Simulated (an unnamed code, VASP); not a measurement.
# LaPdCd2: results and run times by method

The system is a periodic cell of composition LaPdCd2. A run at the r²SCAN level (32 atoms, 3×3×2 shifted k mesh) needed 23 s in the unnamed code, on 8 threads of an Arm Neoverse V2.

Cell: 32 atoms, space group Cmcm, edges of 8.679, 9.485 and 10.151 Å, angles of 90°, 90° and 117.2°, 23.22 Å³ per atom. Single point with forces and stress, computed with the unnamed code. Settings: plane waves to 500 eV with PAW; a 3×3×2 shifted k mesh; no spin polarisation. r²SCAN took 23 s on 8 threads of an Arm Neoverse V2. Result: gap 0.03 eV, pressure 0.1 GPa, largest force 0.036 eV/Å.

Another cell: 32 atoms, space group Cmcm, edges of 8.570, 9.363 and 10.045 Å, angles of 90°, 90° and 117.2°, 22.40 Å³ per atom. Single point with forces and stress, run with VASP 6.6.1. Settings: plane waves to 500 eV with PAW (Cd, La, Pd); a 3×3×2 shifted k mesh; no spin polarisation; PBEsol. Result: pressure 0.3 GPa, largest force 0.043 eV/Å.

The r²SCAN run was launched with `dft run input.yaml --threads 8 --pin off --max-ram 14336MiB --backend cpu --events-out ev --progress --plain --runs-dir out`.

Each time is the wall time of a single run on a shared host, where other jobs can slow it. The unnamed code was a development build of December 2026, and later builds may differ in speed. Gaps are read on the k mesh, which can miss the band edges. The results hold for the settings shown, and need not be converged.
